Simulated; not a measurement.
# How long does r²SCAN take for Sr5In3?

The system is a crystal of composition Sr5In3. A relaxation of cell and atoms at the r²SCAN level (16 atoms, 5×5×5 k mesh) took 5.6 min, on 6 threads of an Arm Neoverse N1. Every run below took under ten minutes.

Starting cell: 16 atoms, space group I4/mcm, edges of 10.281 Å, angles of 129.7°, 129.7° and 73.9°, 39.25 Å³ per atom. Relaxations of cell and atoms, run with an electronic-structure code. Settings: no spin polarisation.
- PBE (plane waves to 420 eV with PAW; 6×6×6 mesh): 2.6 min on 4 threads of an AMD EPYC 7R43 (Zen 3); relaxed volume 40.04 Å³/atom, no gap
- r²SCAN (plane waves to 500 eV with PAW (an earlier set); 5×5×5 mesh): 5.6 min on 6 threads of an Arm Neoverse N1; relaxed volume 39.77 Å³/atom, no gap

No cost ratio is given, since the runs differ in hardware and settings.

The r²SCAN run was launched with `dft run input.yaml --threads 6 --pin off --max-ram 14336MiB --backend cpu --events-out ev --progress --plain --runs-dir out`.

Times are wall-clock times, each measured once on a host shared with other jobs, which makes it rough. The times of the program are those of a development build of December 2026. The results hold for the settings shown, and need not be converged.
